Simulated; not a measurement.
# What PBE and CCSD(T) cost for C3H4F2Si

C3H4F2Si (SMILES CC1=C(F)[SiH]1F) has 10 atoms, and is taken here as neutral and with spin multiplicity 1. A run at the CCSD(T)/def2-TZVPP level (253 basis functions) needed 81 s, on 4 threads of an Intel Xeon Platinum 8375C (Ice Lake). Every run below took under five minutes.

Neighbour distances include: Si–F 1.59 Å, Si–C 1.77 to 1.81 Å, C–F 1.32 Å, C–C 1.34 to 1.48 Å. Single points, computed with an electronic-structure code. Each run used 4 threads of an Intel Xeon Platinum 8375C (Ice Lake).

| Method | Basis | Energy (hartree) | Correlation energy (hartree) | HOMO–LUMO gap (eV) | Dipole (D) | Wall time | Notes |
| --- | --- | --- | --- | --- | --- | --- | --- |
| PBE-D4 | def2-TZVPP (253 functions) | −605.56322 | – | 5.85 | 1.86 | 1.8 s | also forces |
| r²SCAN-D4 | def2-TZVPP (253 functions) | −605.87118 | – | 6.38 | 1.90 | 2.9 s | also forces |
| PBE0-D4 | def2-TZVPP (253 functions) | −605.59892 | – | 8.15 | – | 1.9 s |  |
| ωB97M-V | def2-TZVPP (253 functions) | −605.92948 | – | 12.21 | 1.88 | 6.5 s | also forces |
| ωB97X-V | def2-TZVPP (253 functions) | −605.89764 | – | 12.60 | – | 4.7 s |  |
| B2PLYP | def2-TZVPP (253 functions) | −605.71564 | – | – | – | 3.7 s | 10 frozen orbitals |
| MP2 | def2-QZVPP (475 functions) | −605.08151 | −1.17522 | – | – | 14 s | 10 frozen orbitals |
| CCSD(T) | def2-TZVPP (253 functions) | −605.04071 | −1.15773 | – | – | 81 s | 10 frozen orbitals |

On like hardware and at like settings, r²SCAN-D4/def2-TZVPP took about 1.6 times as long as PBE-D4/def2-TZVPP, and ωB97M-V/def2-TZVPP about 3.6 times. No ratio to PBE-D4/def2-TZVPP is drawn for the other higher levels, since the runs differ in settings.

The CCSD(T)/def2-TZVPP run was launched with `dft run in.yaml --threads 4 --pin off --events-out ev --progress --plain --max-ram 10444MiB`.

Times are wall-clock times, each measured once on a shared host, where other jobs can slow it. The program was a development build of December 2026, and later builds may differ in speed. Unless noted, its times include a search for a lower state from other starts. Results belong to these settings; their convergence is not shown here.
